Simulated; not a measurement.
# Timings for CH3ClMgO: PBE, CCSD(T) and more

CH3ClMgO has 7 atoms, and is taken here with a charge of +1 and with spin multiplicity 2. A run at the CCSD(T)/def2-TZVPP level (178 basis functions) finished in 89 s, on 4 threads of an Intel Xeon 6975P-C (Granite Rapids). Every run below took under five minutes.

Neighbour distances: Mg–Cl 2.18 Å, Mg–O 1.75 Å, C–O 1.38 Å, C–H 1.10 Å. Single points, computed with an electronic-structure code. Settings: unrestricted. Each one ran with 4 threads of an Intel Xeon 6975P-C (Granite Rapids).

| Method | Basis | Energy (hartree) | Correlation energy (hartree) | Wall time | Notes |
| --- | --- | --- | --- | --- | --- |
| PBE-D4 | def2-TZVPP (178 functions) | −774.78793 | – | 14 s |  |
| r²SCAN-D4 | def2-TZVPP (178 functions) | −775.11406 | – | 37 s |  |
| B3LYP-D4 | def2-TZVPP (178 functions) | −775.26841 | – | 21 s |  |
| PBE0-D4 | def2-TZVPP (178 functions) | −774.83593 | – | 25 s |  |
| ωB97M-V | def2-TZVPP (178 functions) | −775.13561 | – | 50 s |  |
| B2PLYP | def2-TZVPP (178 functions) | −774.93511 | – | 46 s | 8 frozen orbitals |
| MP2 | def2-QZVPP (337 functions) | −774.29115 | −0.81990 | 3.9 min | 8 frozen orbitals |
| CCSD(T) | def2-TZVPP (178 functions) | −774.24920 | −0.80700 | 89 s | 8 frozen orbitals |

No ratio to PBE-D4/def2-TZVPP is drawn for the higher levels, because of different settings or searches for a lower state.

The CCSD(T)/def2-TZVPP run was launched with `dft run in.yaml --threads 4 --pin off --events-out ev --progress --plain --max-ram 10444MiB`.

Each time is the wall time of a single run on a host shared with other jobs, which makes it rough. The program was a development build of December 2026, and later builds may differ in speed. Unless noted, its times include a search for a lower state from other starts. The results hold for the settings shown, and need not be converged.
